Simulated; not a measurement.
# The cost of calculations on C3H9ClO3Ti

C3H9ClO3Ti has 17 atoms, and is taken here with a charge of +1 and with spin multiplicity 2. A run at the CCSD(T)/def2-TZVPP level (418 basis functions) finished in 8.1 min, on one NVIDIA H100 GPU and 4 threads of an AMD EPYC 7R13 (Zen 3).

Neighbour distances: Ti–Cl 2.24 Å, Ti–O 1.77 Å, C–O 1.39 Å, C–H 1.09 to 1.10 Å. Single points, run with an electronic-structure code. Settings: unrestricted. Each run used one NVIDIA H100 GPU and 4 threads of an AMD EPYC 7R13 (Zen 3).

| Method | Basis | Energy (hartree) | Correlation energy (hartree) | Wall time | Notes |
| --- | --- | --- | --- | --- | --- |
| PBE-D4 | def2-TZVPP (418 functions) | −1654.33312 | – | 25 s |  |
| r²SCAN-D4 | def2-TZVPP (418 functions) | −1654.88142 | – | 23 s |  |
| B3LYP-D4 | def2-TZVPP (418 functions) | −1655.16100 | – | 37 s |  |
| PBE0-D4 | def2-TZVPP (418 functions) | −1654.35636 | – | 27 s |  |
| ωB97M-V | def2-TZVPP (418 functions) | −1654.84506 | – | 72 s |  |
| B2PLYP | def2-TZVPP (418 functions) | −1654.54025 | – | 46 s | 16 frozen orbitals |
| MP2 | def2-QZVPP (775 functions) | −1653.34317 | −1.95368 | 86 s | 16 frozen orbitals |
| CCSD(T) | def2-TZVPP (418 functions) | −1653.31460 | −1.96944 | 8.1 min | 16 frozen orbitals |

No ratio to PBE-D4/def2-TZVPP is drawn for the higher levels, because of different settings or searches for a lower state. The T1 diagnostic reaches 0.052, so coupled cluster is less dependable here than usual.

The CCSD(T)/def2-TZVPP run was launched with `dft run in.yaml --threads 4 --pin off --events-out ev --progress --plain --max-ram 66560MiB --backend cuda --devices 0, --max-vram 37GiB`.

Times are wall-clock times, each measured once on a shared host, where other jobs can slow it. Other jobs may have used the GPU too. The program was a development build of December 2026, and later builds may differ in speed. Unless noted, its times include a search for a lower state from other starts. Results belong to these settings; their convergence is not shown here.
